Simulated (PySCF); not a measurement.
# Timings for C6H4Br: BP86, HSE06 and more

C6H4Br (SMILES Brc1c[c]ccc1) has 11 atoms, and is taken here as neutral and with spin multiplicity 2. A run at the HSE06/def2-TZVP level (258 basis functions) finished in 85 s in PySCF, on 1 thread of an Arm Neoverse V2. Every run below took under five minutes.

Neighbour distances: C–Br 1.89 Å, C–C 1.37 to 1.40 Å, C–H 1.09 Å. Single points, run with PySCF 2.14.0 (with in-house routines). Settings: def2-TZVP (258 functions); unrestricted; density fitting. Hardware for each run: 1 thread of an Arm Neoverse V2.
- BP86-D3(BJ): 52 s; energy −2805.48897 hartree, dipole 1.41 D
- HSE06: 85 s; energy −2804.62416 hartree, dipole 1.47 D
- PBE0-D3(BJ): 57 s; energy −2804.63272 hartree, dipole 1.47 D

On like hardware and at like settings, PBE0-D3(BJ) took about 1.1 times as long as BP86-D3(BJ).

Times are wall-clock times, each measured once on a host shared with other jobs, which makes it rough. The results hold for the settings shown, and need not be converged.
